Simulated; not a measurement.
# How long does CCSD(T) take for C4H7BSSi?

C4H7BSSi (SMILES BC1=CC=C[SiH]1S) has 14 atoms, and is taken here as neutral and with spin multiplicity 1. A run at the CCSD(T)/def2-SVP level (141 basis functions) took 29 s, on 2 threads of an Intel Xeon Platinum 8259CL (Cascade Lake). Every run below took under a minute.

Neighbour distances include: Si–S 2.15 Å, Si–C 1.88 Å, C–C 1.36 to 1.47 Å, B–C 1.53 Å. Single points, run with an electronic-structure code. Each run used 2 threads of an Intel Xeon Platinum 8259CL (Cascade Lake).

| Method | Basis | Energy (hartree) | Correlation energy (hartree) | Wall time | Notes |
| --- | --- | --- | --- | --- | --- |
| MP2 | def2-TZVPP (337 functions) | −867.79019 | −1.01743 | 21 s | 15 frozen orbitals |
| CCSD(T) | def2-SVP (141 functions) | −867.26053 | −0.92601 | 29 s | 15 frozen orbitals |

No ratio is drawn from the two times, since the runs differ in settings.

Another geometry was used too. Neighbour distances include: Si–S 2.16 Å, Si–C 1.88 to 1.90 Å, C–C 1.34 to 1.45 Å, B–C 1.53 Å. Single point, run with an electronic-structure code. Settings: def2-SVP (141 functions); no search from other starts. r²SCAN-D4 took 3.3 s on 2 threads of an Intel Xeon Platinum 8259CL (Cascade Lake). Result: energy −868.63457 hartree, HOMO–LUMO gap 2.90 eV.

The CCSD(T)/def2-SVP run was launched with `dft run input.yaml --threads 2 --pin off --max-ram 5220MiB --events-out events.jsonl --progress --plain --runs-dir runs`.

Times are wall-clock times, each measured once on a shared host, where other jobs can slow it. The program was a development build of December 2026, and later builds may differ in speed. Unless noted, its times include a search for a lower state from other starts. Results belong to these settings; their convergence is not shown here.
